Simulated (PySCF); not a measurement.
# What BLYP and PBE0 cost for C3H8AlF3O2

C3H8AlF3O2 (SMILES C[O+]([AlH3-])COC(F)(F)F) has 17 atoms, and is taken here as neutral and with spin multiplicity 1. A TDDFT calculation at the PBE0/def2-SVPD level (263 basis functions) took 66 s in PySCF, on 1 thread of an Arm Neoverse V2. Every run below took under five minutes.

Neighbour distances include: Al–O 1.92 Å, C–F 1.33 to 1.34 Å, C–O 1.34 to 1.42 Å, Al–H 1.57 to 1.58 Å. TDDFT calculations with polarisability, run with PySCF 2.14.0 (with in-house routines). Settings: density fitting. Each run used 1 thread of an Arm Neoverse V2.
- BLYP (6-31++G**, 214 functions; 1 singlet and 2 triplets): 43 s; lowest singlet excitation 5.22 eV, HOMO–LUMO gap 5.20 eV
- PBE0 (def2-SVPD, 263 functions; 6 singlets and 2 triplets): 66 s; lowest singlet excitation 6.33 eV, HOMO–LUMO gap 7.54 eV

No ratio is drawn from the two times, since the runs differ in settings.

Times are wall-clock times, each measured once on a shared host, where other jobs can slow it. The results hold for the settings shown, and need not be converged.
